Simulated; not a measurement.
# CClOSi at 2 levels of theory: results, times and hardware

CClOSi (SMILES [O-][Si]#CCl) has 4 atoms, and is taken here with a charge of −1 and with spin multiplicity 1. A run at the r²SCAN-D4/def2-SVPD level (94 basis functions) took 2.8 s, on 1 thread of an Intel Xeon at 2.5 GHz (Skylake/Cascade Lake).

Neighbour distances: C–Cl 1.88 Å, Si–O 1.53 Å, Si–C 1.74 Å. Single points, computed with an electronic-structure code. Hardware for each run: 1 thread of an Intel Xeon at 2.5 GHz (Skylake/Cascade Lake).

| Method | Basis | Energy (hartree) | Wall time | Notes |
| --- | --- | --- | --- | --- |
| r²SCAN-D4 | def2-SVPD (94 functions) | −862.54758 | 2.8 s | no search from other starts |
| HF | STO-3G (28 functions) | −851.05363 | 0.33 s |  |

No ratio is drawn from the two times, since the runs differ in settings.

The r²SCAN-D4/def2-SVPD run was launched with `dft run input.yaml --threads 1 --pin off --max-ram 2610MiB --events-out events.jsonl --progress --plain --runs-dir runs`.

Each time is the wall time of a single run on a host shared with other jobs, which makes it rough. The program was a development build of December 2026, and later builds may differ in speed. Unless noted, its times include a search for a lower state from other starts. The results hold for the settings shown, and need not be converged.
